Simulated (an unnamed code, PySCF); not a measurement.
# C2H10N2Si: results and run times by method

C2H10N2Si (SMILES CCN[SiH2]N) has 15 atoms, and is taken here as neutral and with spin multiplicity 1.

Neighbour distances include: Si–N 1.72 to 1.73 Å, C–N 1.44 Å, C–C 1.52 Å, Si–H 1.50 Å. NMR calculations, run with PySCF 2.14.0 (with in-house routines). Settings: pcSseg-1 (142 functions); density fitting.

| Method | Mean C shielding (ppm) | Mean H shielding (ppm) | HOMO–LUMO gap (eV) | Wall time | Hardware |
| --- | --- | --- | --- | --- | --- |
| B97-D | 145.6 | 29.45 | 5.81 | 26 s | 1 thread, Intel Xeon Platinum 8259CL (Cascade Lake) |
| PBE | 146.6 | 29.19 | 5.66 | 25 s | 1 thread, Intel Xeon Platinum 8259CL (Cascade Lake) |
| B3LYP | 146.1 | 29.46 | 7.37 | 15 s | 1 thread, Intel Xeon Platinum 8259CL (Cascade Lake) |
| PBE0 | 152.4 | 29.33 | 7.88 | 12 s | 1 thread, Arm Neoverse V1 |

With matching settings and hardware, B3LYP took about 0.59 times as long as PBE. A ratio under one can come from fewer iterations or a quieter host. No ratio to PBE is drawn for PBE0, since the runs differ in hardware.

Another geometry was used too. Neighbour distances include: Si–N 1.74 Å, C–N 1.46 Å, C–C 1.53 Å, Si–H 1.51 Å. Single points, computed with the unnamed code. Hardware for each run: 2 threads of an Intel Xeon at 2.7 GHz.

| Method | Basis | Energy (hartree) | Correlation energy (hartree) | Notes |
| --- | --- | --- | --- | --- |
| MP2 | def2-TZVPP (306 functions) | −480.44146 | −0.91076 | 9 frozen orbitals |
| CCSD(T) | def2-SVP (124 functions) | −480.02472 | −0.82001 | 9 frozen orbitals |

Another geometry was used too. Neighbour distances include: Si–N 1.72 to 1.73 Å, C–N 1.44 Å, C–C 1.53 Å, Si–H 1.47 Å. Single point, run with the unnamed code. Settings: def2-SVP (124 functions); no search from other starts. r²SCAN-D4 result: energy −480.89157 hartree.

The CCSD(T)/def2-SVP run was launched with `dft run input.yaml --threads 2 --pin off --max-ram 4350MiB --events-out events.jsonl --progress --plain --runs-dir runs`.

Times are wall-clock times, each measured once on a host shared with other jobs, which makes it rough. The unnamed code was a development build of December 2026. The results hold for the settings shown, and need not be converged.
